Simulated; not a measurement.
The cost of calculations on C2H3S

C2H3S has 6 atoms, and is taken here with a charge of +1 and with spin multiplicity 1. A run at the CCSD(T)/def2-TZVPP level (146 basis functions) took 7.5 s, on 2 threads of an Intel Xeon at 2.6 GHz. Every run below took under ten seconds.

Neighbour distances: C–S 1.60 to 1.88 Å, C–C 1.44 Å, C–H 1.09 Å. Single points, computed with an electronic-structure code. Settings: def2-TZVPP (146 functions). Each run used 2 threads of an Intel Xeon at 2.6 GHz.

Method     Energy (hartree)  Correlation energy (hartree)  HOMO–LUMO gap (eV)  Wall time  Notes
PBE-D4     −475.61671        –                             –                   0.95 s
r²SCAN-D4  −475.80946        –                             –                   1.7 s
B3LYP-D4   −475.90659        –                             –                   1.2 s
PBE0-D4    −475.65097        –                             5.92                1.2 s
ωB97M-V    −475.82497        –                             –                   3.3 s
CCSD(T)    −475.23869        −0.53292                      –                   7.5 s      7 frozen orbitals

With matching settings and hardware, ωB97M-V took about 1.9 times as long as r²SCAN-D4, and CCSD(T) about 4.4 times.

The CCSD(T) run was launched with:
    dft run in.yaml --threads 2 --pin off --events-out ev --progress --plain --max-ram 4352MiB

Times are wall-clock times, each measured once on a host shared with other jobs, which makes it rough. The program was a development build of December 2026, and later builds may differ in speed. Unless noted, its times include a search for a lower state from other starts. The results hold for the settings shown, and need not be converged.
